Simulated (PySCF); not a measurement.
# How long does B3LYP take for C4H12O4Pb?

C4H12O4Pb has 21 atoms, and is taken here as neutral and with spin multiplicity 1. A run at the B3LYP level (198 basis functions) took 19 s in PySCF, on 4 threads of an Arm Neoverse V2, building on an earlier run.

Neighbour distances: Pb–O 2.11 Å, C–O 1.40 Å, C–H 1.10 to 1.11 Å. Single points with forces, computed with PySCF 2.14.0. Settings: Pb def2-SVP with ECP60, O def2-SVP, C def2-SVP, H def2-SVP (198 functions); density fitting; started from an earlier run. Hardware for each run: 4 threads of an Arm Neoverse V2.
- BLYP: 19 s; energy −652.77721 hartree, HOMO–LUMO gap 1.46 eV
- BP86: 19 s; energy −653.10633 hartree, HOMO–LUMO gap 1.46 eV
- r²SCAN: 32 s; energy −652.78445 hartree, HOMO–LUMO gap 1.71 eV
- B3LYP: 19 s; energy −653.00852 hartree, HOMO–LUMO gap 2.98 eV

No ratio to BLYP is drawn for r²SCAN or B3LYP, because of a start from an earlier run.

The B3LYP run was launched with `OMP_NUM_THREADS=4 python run.py`.

Each time is the wall time of a single run on a host shared with other jobs, which makes it rough. Results belong to these settings; their convergence is not shown here.
